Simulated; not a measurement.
# CHS2Si: results and run times by method

CHS2Si (SMILES S=[SiH]C#[S+]) has 5 atoms, and is taken here with a charge of +1 and with spin multiplicity 1. A run at the CCSD(T)/def2-TZVP level (148 basis functions) needed 52 s, on 1 thread of an Intel Xeon at 2.5 GHz (Skylake/Cascade Lake). Every run below took under a minute.

Neighbour distances: Si–S 1.99 Å, C–S 1.51 Å, Si–C 1.89 Å, Si–H 1.44 Å. Single points, run with an electronic-structure code. Each one ran with 1 thread of an Intel Xeon at 2.5 GHz (Skylake/Cascade Lake).

| Method | Basis | Energy (hartree) | Wall time | Notes |
| --- | --- | --- | --- | --- |
| r²SCAN-D4 | def2-SVP (73 functions) | −1123.77795 | 3.6 s | no search from other starts |
| HF | STO-3G (33 functions) | −1109.66544 | 1.1 s |  |

No ratio is drawn from the two times, since the runs differ in settings.

Another geometry was used too. Neighbour distances: Si–S 1.95 Å, C–S 1.51 Å, Si–C 1.88 Å, Si–H 1.47 Å. Single point, run with an electronic-structure code. Settings: def2-TZVP (148 functions). CCSD(T) (16 frozen orbitals) took 52 s on 1 thread of an Intel Xeon at 2.5 GHz (Skylake/Cascade Lake). Result: energy −1122.81994 hartree, correlation energy −0.64737 hartree.

The CCSD(T)/def2-TZVP run was launched with `dft run input.yaml --threads 1 --pin off --max-ram 2610MiB --events-out events.jsonl --progress --plain --runs-dir runs`.

Times are wall-clock times, each measured once on a host shared with other jobs, which makes it rough. The times of the program are those of a development build of December 2026. Unless noted, its times include a search for a lower state from other starts. The results hold for the settings shown, and need not be converged.
